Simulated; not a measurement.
# CH5ClGeS at 8 levels of theory: results, times and hardware

CH5ClGeS has 9 atoms, and is taken here with a charge of +1 and with spin multiplicity 2. A run at the CCSD(T)/def2-TZVPP level (233 basis functions) finished in 11 s, on one NVIDIA H100 GPU and 2 threads of an AMD EPYC 7R13 (Zen 3). Every run below took under a minute.

Neighbour distances include: Ge–Cl 2.17 Å, Ge–S 2.21 Å, Ge–C 1.94 Å, Ge–H 1.53 Å. Single points, run with an electronic-structure code. Settings: unrestricted.

| Method | Basis | Energy (hartree) | Correlation energy (hartree) | Wall time | Hardware | Notes |
| --- | --- | --- | --- | --- | --- | --- |
| PBE-D4 | def2-TZVPP (233 functions) | −2975.55683 | – | 15 s | 2 threads, AMD EPYC 7R13 (Zen 3) |  |
| r²SCAN-D4 | def2-TZVPP (233 functions) | −2976.19165 | – | 24 s | 2 threads, AMD EPYC 7R13 (Zen 3) |  |
| B3LYP-D4 | def2-TZVPP (233 functions) | −2976.37097 | – | 22 s | 2 threads, AMD EPYC 7R13 (Zen 3) |  |
| PBE0-D4 | def2-TZVPP (233 functions) | −2975.68125 | – | 23 s | 2 threads, AMD EPYC 7R13 (Zen 3) |  |
| ωB97M-V | def2-TZVPP (233 functions) | −2976.08040 | – | 37 s | 2 threads, AMD EPYC 7R13 (Zen 3) |  |
| B2PLYP | def2-TZVPP (233 functions) | −2975.60881 | – | 19 s | 2 threads, AMD EPYC 7R13 (Zen 3) | 20 frozen orbitals |
| MP2 | def2-QZVPP (436 functions) | −2974.11473 | −1.06692 | 9.0 s | 1 × NVIDIA H100 + 2 threads, AMD EPYC 7R13 (Zen 3) | 20 frozen orbitals |
| CCSD(T) | def2-TZVPP (233 functions) | −2973.82754 | −0.84806 | 11 s | 1 × NVIDIA H100 + 2 threads, AMD EPYC 7R13 (Zen 3) | 20 frozen orbitals |

No ratio to PBE-D4/def2-TZVPP is drawn for the higher levels, because of different hardware or settings or searches for a lower state.

The CCSD(T)/def2-TZVPP run was launched with `dft run in.yaml --threads 2 --pin off --events-out ev --progress --plain --max-ram 22528MiB --backend cuda --devices 0, --max-vram 18GiB`.

Times are wall-clock times, each measured once on a shared host, where other jobs can slow it. Other jobs may have used the GPU too. The program was a development build of December 2026, and later builds may differ in speed. Unless noted, its times include a search for a lower state from other starts. Results belong to these settings; their convergence is not shown here.
